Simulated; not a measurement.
# C4H5N3O at 3 levels of theory: results, times and hardware

C4H5N3O (SMILES Nn1ccnc1C=O) has 13 atoms, and is taken here as neutral and with spin multiplicity 1. A run at the CCSD(T)/def2-SVP level (137 basis functions) finished in 84 s, on 2 threads of an Intel Xeon at 2.5 GHz (Skylake/Cascade Lake). Every run below took under five minutes.

Neighbour distances include: C–O 1.22 Å, N–N 1.40 Å, C–N 1.33 to 1.38 Å, C–C 1.39 to 1.46 Å. Single points, run with an electronic-structure code. Each run used 2 threads of an Intel Xeon at 2.5 GHz (Skylake/Cascade Lake).

| Method | Basis | Energy (hartree) | Correlation energy (hartree) | Wall time | Notes |
| --- | --- | --- | --- | --- | --- |
| MP2 | def2-TZVPP (318 functions) | −394.15769 | −1.47012 | 41 s | 8 frozen orbitals |
| CCSD(T) | def2-SVP (137 functions) | −393.51248 | −1.27406 | 84 s | 8 frozen orbitals |

No cost ratio is given, since the runs differ in settings.

Another geometry was used too. Neighbour distances include: C–O 1.22 Å, N–N 1.38 Å, C–N 1.33 to 1.37 Å, C–C 1.39 to 1.43 Å. Single point, run with an electronic-structure code. Settings: def2-SVP (137 functions); no search from other starts. r²SCAN-D4 took 5.1 s on 2 threads of an Intel Xeon at 2.5 GHz (Skylake/Cascade Lake). Result: energy −394.36657 hartree, HOMO–LUMO gap 3.50 eV.

The CCSD(T)/def2-SVP run was launched with `dft run input.yaml --threads 2 --pin off --max-ram 5220MiB --events-out events.jsonl --progress --plain --runs-dir runs`.

Each time is the wall time of a single run on a shared host, where other jobs can slow it. The times of the program are those of a development build of December 2026. Unless noted, its times include a search for a lower state from other starts. The results hold for the settings shown, and need not be converged.
